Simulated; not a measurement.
# Timings for BNH3O2Cl: r²SCAN, CCSD(T) and more

BNH3O2Cl (SMILES ONB(O)Cl) has 8 atoms, and is taken here as neutral and with spin multiplicity 1. A run at the CCSD(T)/def2-SVP level (89 basis functions) finished in 5.4 s, on 1 thread of an Intel Xeon 6975P-C (Granite Rapids). Every run below took under ten seconds.

Neighbour distances include: B–Cl 1.79 Å, N–O 1.40 Å, B–O 1.36 Å, B–N 1.40 Å. Single points, run with an electronic-structure code. Hardware for each run: 1 thread of an Intel Xeon 6975P-C (Granite Rapids).
- MP2 (def2-TZVPP, 208 functions; 9 frozen orbitals): 5.4 s; energy −691.26812 hartree, correlation energy −0.97076 hartree
- CCSD(T) (def2-SVP, 89 functions; 9 frozen orbitals): 5.4 s; energy −690.66547 hartree, correlation energy −0.80461 hartree

No cost ratio is given, since the runs differ in settings.

Another geometry was used too. Neighbour distances include: B–Cl 1.75 Å, N–O 1.41 Å, B–O 1.35 Å, B–N 1.38 Å. Single point, computed with an electronic-structure code. Settings: def2-SVP (89 functions); no search from other starts. r²SCAN-D4 took 1.1 s on 1 thread of an Intel Xeon 6975P-C (Granite Rapids). Result: energy −691.66309 hartree, HOMO–LUMO gap 6.19 eV.

The CCSD(T)/def2-SVP run was launched with `dft run input.yaml --threads 1 --pin off --max-ram 2610MiB --events-out events.jsonl --progress --plain --runs-dir runs`.

Times are wall-clock times, each measured once on a host shared with other jobs, which makes it rough. The times of the program are those of a development build of December 2026. Unless noted, its times include a search for a lower state from other starts. The results hold for the settings shown, and need not be converged.
